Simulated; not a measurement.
# GaSi2H4ClF at 2 levels of theory: results, times and hardware

GaSi2H4ClF (SMILES F[SiH+][Ga]([SiH3])[Cl]) has 9 atoms, and is taken here with a charge of +1 and with spin multiplicity 1. A run at the r²SCAN-D4/def2-SVP level (120 basis functions) needed 1.8 s, on 2 threads of an Intel Xeon Platinum 8375C (Ice Lake). Every run below took under ten seconds.

Neighbour distances: Ga–Cl 2.11 Å, Ga–Si 2.51 to 2.67 Å, Si–F 1.67 Å, Si–H 1.47 to 1.48 Å. Single points, run with an electronic-structure code. Each run used 2 threads of an Intel Xeon Platinum 8375C (Ice Lake).
- r²SCAN-D4 (def2-SVP, 120 functions; no search from other starts): 1.8 s; energy −3065.28344 hartree, HOMO–LUMO gap 3.01 eV
- HF (STO-3G, 54 functions): 0.40 s; energy −3026.89437 hartree

No ratio is drawn from the two times, since the runs differ in settings.

The r²SCAN-D4/def2-SVP run was launched with `dft run input.yaml --threads 2 --pin off --max-ram 4350MiB --events-out events.jsonl --progress --plain --runs-dir runs`.

Each time is the wall time of a single run on a shared host, where other jobs can slow it. The program was a development build of December 2026, and later builds may differ in speed. Unless noted, its times include a search for a lower state from other starts. The results hold for the settings shown, and need not be converged.
